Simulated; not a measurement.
# How long does r²SCAN take for LiMg?

The system is a crystal of composition LiMg. A run at the r²SCAN level (6 atoms, 4×4×4 k mesh) needed 8.2 s, on 2 threads of an Arm Neoverse V1. Every run below took under ten minutes.

Cell: 6 atoms, space group C2, edges of 5.337, 5.337 and 5.832 Å, angles of 116°, 116° and 61°, 20.85 Å³ per atom. Single points with forces and stress, computed with an electronic-structure code. Settings: no spin polarisation.

| Method | Basis | k mesh | Gap (eV) | Pressure (GPa) | Largest force (eV/Å) | Wall time | Hardware | Notes |
| --- | --- | --- | --- | --- | --- | --- | --- | --- |
| PBE | PAW, 420 eV | 8×8×8 | none | 0.3 | 0.022 | 81 s | 2 threads, Arm Neoverse N1 | also Bader charges and fields on a grid |
| r²SCAN | PAW, 500 eV | 4×4×4 | none | 0.3 | 0.038 | 8.2 s | 2 threads, Arm Neoverse V1 |  |

No ratio is drawn from the two times, since the runs differ in hardware and settings.

The starting cell is the same as above. Relaxation of cell and atoms, computed with an electronic-structure code. Settings: plane waves to 500 eV with PAW; an 8×8×6 k mesh; no spin polarisation. r²SCAN took 5.7 min on 2 threads of an Arm Neoverse V1. Result: relaxed volume 20.94 Å³/atom, no gap.

The r²SCAN (single point) run was launched with `dft run input.yaml --threads 2 --pin off --max-ram 5120MiB --backend cpu --events-out ev --progress --plain --runs-dir out`.

Times are wall-clock times, each measured once on a shared host, where other jobs can slow it. The program was a development build of December 2026, and later builds may differ in speed. Results belong to these settings; their convergence is not shown here.
